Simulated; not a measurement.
# What PBE and CCSD(T) cost for CH4ClSi

CH4ClSi has 7 atoms, and is taken here with a charge of −1 and with spin multiplicity 1. A run at the CCSD(T)/def2-TZVPPD level (204 basis functions) took 1.8 min, on 2 threads of an Arm Neoverse V1.

Neighbour distances: Si–Cl 2.16 Å, C–Cl 1.86 Å, C–H 1.09 to 1.15 Å. No bond of normal length joins CH3ClSi and H, which come within 1.55 Å. Single points, run with an electronic-structure code. Settings: def2-TZVPPD (204 functions). Each one ran with 2 threads of an Arm Neoverse V1.

| Method | Energy (hartree) | Correlation energy (hartree) | HOMO–LUMO gap (eV) | Wall time | Notes |
| --- | --- | --- | --- | --- | --- |
| PBE-D4 | −789.68473 | – | – | 8.0 s |  |
| r²SCAN-D4 | −789.97575 | – | – | 19 s |  |
| B3LYP-D4 | −790.11476 | – | – | 7.5 s |  |
| PBE0-D4 | −789.73519 | – | 1.11 | 7.5 s |  |
| ωB97M-V | −789.97964 | – | – | 50 s |  |
| CCSD(T) | −789.02672 | −0.58728 | – | 1.8 min | 11 frozen orbitals |

On like hardware and at like settings, r²SCAN-D4 took about 2.4 times as long as PBE-D4, ωB97M-V about 6.2 times and CCSD(T) about 13 times.

The CCSD(T) run was launched with `dft run in.yaml --threads 2 --pin off --events-out ev --progress --plain --max-ram 4352MiB`.

Times are wall-clock times, each measured once on a host shared with other jobs, which makes it rough. The times of the program are those of a development build of December 2026. Unless noted, its times include a search for a lower state from other starts. The results hold for the settings shown, and need not be converged.
